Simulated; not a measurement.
The cost of calculations on C4H5BrN2Si

C4H5BrN2Si (SMILES [SiH3]c1ncc(Br)cn1) has 13 atoms, and is taken here as neutral and with spin multiplicity 1. A run at the r²SCAN-D4/def2-SVP level (159 basis functions) finished in 8.7 s, on 2 threads of an Intel Xeon at 2.5 GHz (Skylake/Cascade Lake). Every run below took under ten seconds.

Neighbour distances include: C–Br 1.90 Å, Si–C 1.90 Å, C–N 1.32 to 1.33 Å, C–C 1.39 Å. Single points, computed with an electronic-structure code. Hardware for each run: 2 threads of an Intel Xeon at 2.5 GHz (Skylake/Cascade Lake).

Method     Basis                     Energy (hartree)  HOMO–LUMO gap (eV)  Wall time  Notes
r²SCAN-D4  def2-SVP (159 functions)  −3127.78313       3.89                8.7 s      no search from other starts
HF         STO-3G (62 functions)     −3090.26102       –                   1.9 s

No ratio is drawn from the two times, since the runs differ in settings.

The r²SCAN-D4/def2-SVP run was launched with:
    dft run input.yaml --threads 2 --pin off --max-ram 5220MiB --events-out events.jsonl --progress --plain --runs-dir runs

Times are wall-clock times, each measured once on a shared host, where other jobs can slow it. The program was a development build of December 2026, and later builds may differ in speed. Unless noted, its times include a search for a lower state from other starts. Results belong to these settings; their convergence is not shown here.
